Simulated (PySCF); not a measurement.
# Si3PH7ClF at 3 levels of theory: results, times and hardware

Si3PH7ClF (SMILES F[SiH2]P([SiH3])[SiH2]Cl) has 13 atoms, and is taken here as neutral and with spin multiplicity 1. An NMR calculation at the PBE0/pcSseg-1 level (172 basis functions) finished in 17 s in PySCF, on 1 thread of an Arm Neoverse V2. Every run below took under a minute.

Neighbour distances: Si–Cl 2.02 Å, Si–P 2.22 to 2.24 Å, Si–F 1.61 Å, Si–H 1.45 to 1.47 Å. NMR calculations, run with PySCF 2.14.0 (with in-house routines). Settings: pcSseg-1 (172 functions); density fitting. Hardware for each run: 1 thread of an Arm Neoverse V2.
- LC-ωPBE: 27 s; mean H shielding 26.87 ppm, HOMO–LUMO gap 11.39 eV
- PBE0 (also field gradients): 17 s; mean H shielding 26.62 ppm, HOMO–LUMO gap 6.76 eV
- ωB97X-D: 21 s; mean H shielding 26.83 ppm, HOMO–LUMO gap 10.26 eV

No ratio to LC-ωPBE is drawn for PBE0, since the runs differ in settings.

Each time is the wall time of a single run on a shared host, where other jobs can slow it. The results hold for the settings shown, and need not be converged.
